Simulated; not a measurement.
# C3H7NO: results and run times by method

C3H7NO (SMILES CC1(N)CO1) has 12 atoms, and is taken here as neutral and with spin multiplicity 3, which need not be its ground state. A run at the r²SCAN-D4/def2-SVP level (105 basis functions) took 5.7 s, on 2 threads of an Intel Xeon at 2.5 GHz (Skylake/Cascade Lake). Every run below took under a minute.

Neighbour distances include: C–O 1.42 to 1.44 Å, C–N 1.41 Å, C–C 1.45 to 1.50 Å, N–H 1.01 Å. Single point, run with an electronic-structure code. Settings: def2-TZVPP (253 functions); unrestricted. RPBE-D3(BJ) took 11 s on 4 threads of an Arm Neoverse V1. Result: energy −248.38946 hartree.

Another geometry was used too. Neighbour distances include: C–O 1.41 Å, C–N 1.42 Å, C–C 1.46 to 1.51 Å, N–H 1.01 Å. Single point, run with an electronic-structure code. Settings: def2-SVP (105 functions); unrestricted; no search from other starts. r²SCAN-D4 took 5.7 s on 2 threads of an Intel Xeon at 2.5 GHz (Skylake/Cascade Lake). Result: energy −247.89596 hartree.

The r²SCAN-D4/def2-SVP run was launched with `dft run input.yaml --threads 2 --pin off --max-ram 5220MiB --events-out events.jsonl --progress --plain --runs-dir runs`.

Times are wall-clock times, each measured once on a host shared with other jobs, which makes it rough. The program was a development build of December 2026, and later builds may differ in speed. Unless noted, its times include a search for a lower state from other starts. Results belong to these settings; their convergence is not shown here.
